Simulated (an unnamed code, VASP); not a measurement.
# How long does r²SCAN take for Er2Al3Si2?

The system is a crystal of composition Er2Al3Si2. A run at the r²SCAN+U level (7 atoms, 5×5×3 k mesh) took 52 min in VASP, with 4 MPI ranks on an Intel Xeon Platinum 8559C (Emerald Rapids).

Cell: 7 atoms, space group C2/m, edges of 5.406, 5.406 and 6.543 Å, angles of 99.9°, 99.9° and 43.4°, 18.46 Å³ per atom. Single point with forces, stress, populations and analysis of states, run with the unnamed code. Settings: plane waves to 420 eV with PAW; a 10×10×6 k mesh; spin-polarised; PBE. Result: no gap, pressure 2.4 GPa, net moment 5.21 μB.

Another cell: 7 atoms, space group C2/m, edges of 5.418, 5.418 and 6.558 Å, angles of 80.1°, 80.1° and 43.4°, 18.58 Å³ per atom. Single point with forces, stress, populations and fields on a grid, run with VASP 6.6.1. Settings: plane waves to 800 eV with PAW (Al, Er, Si); a 5×5×3 k mesh; spin-polarised. r²SCAN+U (U = 3.82 eV on Er) took 52 min with 4 MPI ranks on an Intel Xeon Platinum 8559C (Emerald Rapids). Result: no gap, pressure −0.5 GPa, largest force 0.134 eV/Å.

The time of r²SCAN+U includes a first step with PBE, which took 27 min.

Each step of the r²SCAN+U run was launched with `mpirun -np 4 vasp_std > vasp.out`.

Each time is the wall time of a single run on a host shared with other jobs, which makes it rough. The unnamed code was a development build of December 2026. Some runs may not have reached the lowest state. The results hold for the settings shown, and need not be converged.
